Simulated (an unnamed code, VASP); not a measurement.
# AuSi15 at 2 levels of theory: results, times and hardware

The system is a supercell of composition AuSi15. A run at the HSE06 level (16 atoms, 2×2×2 k mesh) finished in 29 min in VASP, on one NVIDIA H100 GPU and 4 MPI ranks on an AMD EPYC 7R13 (Zen 3).

Cell: 16 atoms, edges of 7.694 Å, angles of 60°, 20.13 Å³ per atom. Single point with forces, stress and populations, run with VASP 6.6.1. Settings: plane waves to 400 eV with PAW (Au, Si); a 2×2×2 k mesh; spin-polarised. HSE06 (PRECFOCK = Fast) took 29 min on one NVIDIA H100 GPU and 4 MPI ranks on an AMD EPYC 7R13 (Zen 3). Result: no gap, pressure 0.8 GPa, largest force 0.031 eV/Å, net moment 0.25 μB.

The time of HSE06 includes a first step with PBE, which took 6.3 min.

Another structure of this composition, at the start: 16 atoms, edges of 7.736 Å, angles of 60°, 20.46 Å³ per atom. Relaxation of the atoms, computed with the unnamed code. Further output: populations and fields on a grid. Settings: plane waves to 420 eV with PAW; a 2×2×2 k mesh; spin-polarised; PBE. Result: no gap, net moment 0.25 μB.

Each step of the HSE06 run was launched with `mpirun -np 4 vasp_std > vasp.out`.

Times are wall-clock times, each measured once on a host shared with other jobs, which makes it rough. Other jobs may have used the GPU too. The 2×2×2 mesh is coarse, and a denser one would cost more. Results belong to these settings; their convergence is not shown here.
